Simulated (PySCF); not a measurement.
# What BP86 and ωB97X cost for C2H3EuN

C2H3EuN has 7 atoms, and is taken here with a charge of +2 and with spin multiplicity 1. A run at the ωB97X level (88 basis functions) took 4.5 s in PySCF, on 2 threads of an Arm Neoverse V1, building on an earlier run.

Neighbour distances: Eu–N 2.46 Å, C–N 1.17 Å, C–C 1.44 Å, C–H 1.10 Å. Single points with forces, run with PySCF 2.14.0. Settings: Eu lcecp-0-SVP with ECP53, N def2-SVP, C def2-SVP, H def2-SVP (88 functions); density fitting; 7 f electrons in the core, outside the multiplicity; started from an earlier run. Hardware for each run: 2 threads of an Arm Neoverse V1.

| Method | Energy (hartree) | HOMO–LUMO gap (eV) | Wall time |
| --- | --- | --- | --- |
| BP86 | −161.54133 | 5.79 | 3.9 s |
| M06-L | −161.50236 | 6.41 | 5.7 s |
| r²SCAN | −161.43065 | 6.76 | 5.7 s |
| ωB97X | −161.47250 | 12.06 | 4.5 s |

No ratio to BP86 is drawn for M06-L, r²SCAN or ωB97X, because of a start from an earlier run.

The ωB97X run was launched with `OMP_NUM_THREADS=2 python run.py`.

Times are wall-clock times, each measured once on a host shared with other jobs, which makes it rough. The results hold for the settings shown, and need not be converged.
